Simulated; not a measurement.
# How long does r²SCAN take for AlBGeH4Cl2?

AlBGeH4Cl2 has 9 atoms, and is taken here as neutral and with spin multiplicity 1. A run at the r²SCAN-D4/def2-SVP level (120 basis functions) needed 1.3 s, on 2 threads of an Intel Xeon 6975P-C (Granite Rapids). Every run below took under ten seconds.

Neighbour distances include: Ge–Cl 2.14 to 2.38 Å, Al–Ge 2.90 Å, Al–Cl 2.22 Å, Al–B 2.07 Å. Single points, run with an electronic-structure code. Each one ran with 2 threads of an Intel Xeon 6975P-C (Granite Rapids).

| Method | Basis | Energy (hartree) | HOMO–LUMO gap (eV) | Wall time | Notes |
| --- | --- | --- | --- | --- | --- |
| r²SCAN-D4 | def2-SVP (120 functions) | −3266.36405 | 3.42 | 1.3 s | no search from other starts |
| HF | STO-3G (54 functions) | −3226.66772 | – | 0.22 s |  |

No cost ratio is given, since the runs differ in settings.

The r²SCAN-D4/def2-SVP run was launched with `dft run input.yaml --threads 2 --pin off --max-ram 4350MiB --events-out events.jsonl --progress --plain --runs-dir runs`.

Each time is the wall time of a single run on a host shared with other jobs, which makes it rough. The program was a development build of December 2026, and later builds may differ in speed. Unless noted, its times include a search for a lower state from other starts. The results hold for the settings shown, and need not be converged.
